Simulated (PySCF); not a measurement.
# NdN3O9 at 3 levels of theory: results, times and hardware

NdN3O9 has 13 atoms, and is taken here as neutral and with spin multiplicity 1. A run at the CAM-B3LYP level (201 basis functions) finished in 26 s in PySCF, on 4 threads of an Arm Neoverse V2, building on an earlier run. Every run below took under a minute.

Neighbour distances: Nd–O 2.39 Å, Nd–N 2.84 Å, N–O 1.19 to 1.29 Å. Single points with forces, computed with PySCF 2.14.0. Settings: Nd lcecp-1-SVP with ECP49, O def2-SVP, N def2-SVP (201 functions); density fitting; 3 f electrons in the core, outside the multiplicity; started from an earlier run. Each run used 4 threads of an Arm Neoverse V2.

| Method | Energy (hartree) | HOMO–LUMO gap (eV) | Wall time |
| --- | --- | --- | --- |
| PBE | −873.69743 | 3.69 | 13 s |
| revPBE | −874.30462 | 3.73 | 13 s |
| CAM-B3LYP | −874.13503 | 9.05 | 26 s |

No ratio to PBE is drawn for CAM-B3LYP, because of a start from an earlier run.

The CAM-B3LYP run was launched with `OMP_NUM_THREADS=4 python run.py`.

Times are wall-clock times, each measured once on a host shared with other jobs, which makes it rough. Results belong to these settings; their convergence is not shown here.
